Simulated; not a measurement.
# Cd10Zn6Se16 at 2 levels of theory: results, times and hardware

The system is an interface cell of composition Cd10Zn6Se16. A run at the HSE06 level (32 atoms, 4×3×1 k mesh) took 97 s, on one NVIDIA H100 GPU and 4 threads of an AMD EPYC 7R13 (Zen 3). Every run below took under five minutes.

Cell: 32 atoms, edges of 4.299, 6.080 and 32.874 Å, angles of 90°. Single point with forces, populations, fields on a grid and analysis of states, run with an electronic-structure code. Settings: plane waves to 420 eV with PAW; a 4×3×1 k mesh; no spin polarisation. HSE06 took 97 s on one NVIDIA H100 GPU and 4 threads of an AMD EPYC 7R13 (Zen 3). Result: gap 1.50 eV, largest force 0.042 eV/Å.

Another structure of this composition, at the start: 32 atoms, edges of 4.299, 6.080 and 32.736 Å, angles of 90°. Relaxation of the atoms and part of the cell, computed with an electronic-structure code. Further output: populations. Settings: plane waves to 420 eV with PAW; a 6×4×1 k mesh; no spin polarisation. PBEsol took 21 s on one NVIDIA H100 GPU and 4 threads of an AMD EPYC 7R13 (Zen 3). Result: gap 0.42 eV.

The HSE06 run was launched with `dft run in.yaml --threads 4 --pin off --max-ram 38950MiB --runs-dir r --events-out ev --progress --plain --backend cuda --devices 0, --max-vram 37GiB`.

Each time is the wall time of a single run on a host shared with other jobs, which makes it rough. Other jobs may have used the GPU too. The program was a development build of December 2026, and later builds may differ in speed. Gaps lie between the cell's highest filled and lowest empty level on the k mesh. The results hold for the settings shown, and need not be converged.
